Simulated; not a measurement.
# As2S3 at 2 levels of theory: results, times and hardware

The system is a crystal of composition As2S3. A run at the r²SCAN level (5 atoms, 8×8×8 k mesh) finished in 29 s, on 1 thread of an Intel Xeon 6975P-C (Granite Rapids). Every run below took under a minute.

Starting cell: 5 atoms, space group Imm2, edges of 6.330 Å, angles of 131.6°, 64.6° and 139.9°, 24.08 Å³ per atom. Relaxation of cell and atoms, computed with an electronic-structure code. Settings: plane waves to 420 eV with PAW; an 8×8×8 k mesh; no spin polarisation. PBE took 58 s on 1 thread of an Intel Xeon 6975P-C (Granite Rapids). Result: relaxed volume 24.06 Å³/atom, gap 0.71 eV.

Another cell: 5 atoms, space group Imm2, edges of 6.327 Å, angles of 131.6°, 64.6° and 139.9°, 24.06 Å³ per atom. Single point with forces and stress, run with an electronic-structure code. Settings: plane waves to 500 eV with PAW; an 8×8×8 k mesh; no spin polarisation. r²SCAN took 29 s on 1 thread of an Intel Xeon 6975P-C (Granite Rapids). Result: gap 0.78 eV, pressure −1.7 GPa, largest force 0.307 eV/Å.

The r²SCAN run was launched with `dft run input.yaml --threads 1 --pin off --max-ram 2560MiB --backend cpu --events-out ev --progress --plain --runs-dir out`.

Each time is the wall time of a single run on a host shared with other jobs, which makes it rough. The times of the program are those of a development build of December 2026. Gaps are read on the k mesh, which can miss the band edges. Results belong to these settings; their convergence is not shown here.
